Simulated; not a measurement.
# What r²SCAN and HSE06 cost for NaIn31O48

The system is a supercell of composition NaIn31O48. A run at the HSE06 level (80 atoms, 1×1×1 shifted k mesh) took 50 s, on one NVIDIA GB200 GPU and 8 threads of an Arm Neoverse V2. Every run below took under five minutes.

Cell: 80 atoms, edges of 10.161 Å, angles of 90°, 13.12 Å³ per atom. Single points with forces, populations and analysis of states, run with an electronic-structure code. Settings: a 1×1×1 shifted k mesh; no spin polarisation; symmetry off. Hardware for each run: one NVIDIA GB200 GPU and 8 threads of an Arm Neoverse V2.

| Method | Basis | Gap (eV) | Largest force (eV/Å) | Wall time |
| --- | --- | --- | --- | --- |
| r²SCAN | PAW, 500 eV | 0.01 | 0.055 | 5.0 s |
| HSE06 | PAW, 420 eV | 0.23 | 0.175 | 50 s |

No ratio is drawn from the two times, since the runs differ in settings. At one k point in this cell, the results of HSE06 may be off.

Starting cell: 80 atoms, edges of 10.161 Å, angles of 90°, 13.12 Å³ per atom. Its atoms' positions may differ from those above. Relaxation of the atoms, computed with an electronic-structure code. Further output: populations and analysis of states. Settings: plane waves to 420 eV with PAW; a 1×1×1 shifted k mesh; spin-polarised; symmetry off. HSE06 took 2.8 min on one NVIDIA GB200 GPU and 8 threads of an Arm Neoverse V2. Result: gap 1.70 eV, net moment 2.00 μB.

At one k point in this cell, the results of HSE06 may be off.

The HSE06 (single point) run was launched with `dft run in.yaml --threads 8 --pin off --max-ram 118750MiB --runs-dir r --events-out ev --progress --plain --backend cuda --devices 0, --max-vram 170GiB`.

Times are wall-clock times, each measured once on a host shared with other jobs, which makes it rough. Other jobs may have used the GPU too. The times of the program are those of a development build of December 2026. With spin, its times can include a search for a lower state. Gaps lie between the cell's highest filled and lowest empty level on the k mesh. Results belong to these settings; their convergence is not shown here.
